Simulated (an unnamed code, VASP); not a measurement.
# Timings for Ta12N19O: PBEsol, HSE06 and more

The system is a supercell of composition Ta12N19O with a charge of +1 per cell. A run at the HSE06 level (32 atoms, 1×1×1 shifted k mesh) needed 38 s in the unnamed code, on 8 threads of an Arm Neoverse V1, building on an earlier run.

Cell: 32 atoms, edges of 5.462, 10.924 and 10.235 Å, angles of 90°, 90° and 138.4°, 12.67 Å³ per atom. Single points with forces, run with the unnamed code. Settings: a 1×1×1 shifted k mesh; no spin polarisation. Each one ran with 8 threads of an Arm Neoverse V1.
- PBEsol (plane waves to 550 eV with PAW (an earlier set)): 5.6 s; gap 2.19 eV, largest force 0.027 eV/Å
- r²SCAN (plane waves to 500 eV with PAW (an earlier set)): 6.8 s; gap 2.57 eV, largest force 0.198 eV/Å
- HSE06 (plane waves to 420 eV with PAW (an earlier set); started from an earlier run; also populations and analysis of states): 38 s; gap 3.40 eV, largest force 0.243 eV/Å

No ratio to PBEsol is drawn for r²SCAN or HSE06, since the runs differ in settings. At one k point in this cell, the results of HSE06 may be off.

The cell is the same as above. Single points with forces and stress, computed with VASP 6.6.1. Settings: no spin polarisation.
- PBEsol (plane waves to 520 eV with PAW (N, O, Ta_pv); 2×2×2 shifted mesh): largest force 0.339 eV/Å
- r²SCAN (plane waves to 580 eV with PAW (N, O, Ta_pv); 1×1×1 shifted mesh; symmetry off): largest force 0.197 eV/Å
- HSE06 (plane waves to 520 eV with PAW (N, O, Ta_pv); 1×1×1 shifted mesh; PRECFOCK = Fast; symmetry off): largest force 0.260 eV/Å

The HSE06 (unnamed code) run was launched with `dft run input.yaml --threads 8 --pin off --max-ram 19783MiB --backend cpu --events-out ev --progress --plain --runs-dir out`.

Each time is the wall time of a single run on a host shared with other jobs, which makes it rough. The unnamed code was a development build of December 2026, and later builds may differ in speed. Gaps lie between the cell's highest filled and lowest empty level on the k mesh. The 1×1×1 and 2×2×2 meshes are coarse, and a denser one would cost more. The results hold for the settings shown, and need not be converged.
